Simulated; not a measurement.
# How long does CCSD(T) take for CH4AlNa?

CH4AlNa has 7 atoms, and is taken here as neutral and with spin multiplicity 1. A run at the CCSD(T)/def2-TZVPP level (161 basis functions) took 16 s, on 2 threads of an Intel Xeon Platinum 8488C (Sapphire Rapids). Every run below took under a minute.

Neighbour distances include: Na–Al 3.29 Å, Al–C 1.87 Å, Na–C 2.35 Å, Al–H 1.60 Å. Single points, computed with an electronic-structure code. Settings: def2-TZVPP (161 functions). Each one ran with 2 threads of an Intel Xeon Platinum 8488C (Sapphire Rapids).

| Method | Energy (hartree) | Correlation energy (hartree) | HOMO–LUMO gap (eV) | Wall time | Notes |
| --- | --- | --- | --- | --- | --- |
| PBE-D4 | −444.91283 | – | – | 1.6 s |  |
| r²SCAN-D4 | −445.13946 | – | – | 2.8 s |  |
| B3LYP-D4 | −445.27635 | – | – | 2.3 s |  |
| PBE0-D4 | −444.95609 | – | 3.58 | 2.1 s |  |
| ωB97M-V | −445.16039 | – | – | 5.5 s |  |
| CCSD(T) | −444.44468 | −0.49468 | – | 16 s | 7 frozen orbitals |

On like hardware and at like settings, r²SCAN-D4 took about 1.7 times as long as PBE-D4, ωB97M-V about 3.4 times and CCSD(T) about 9.7 times.

The CCSD(T) run was launched with `dft run in.yaml --threads 2 --pin off --events-out ev --progress --plain --max-ram 4352MiB`.

Times are wall-clock times, each measured once on a host shared with other jobs, which makes it rough. The times of the program are those of a development build of December 2026. Unless noted, its times include a search for a lower state from other starts. The results hold for the settings shown, and need not be converged.
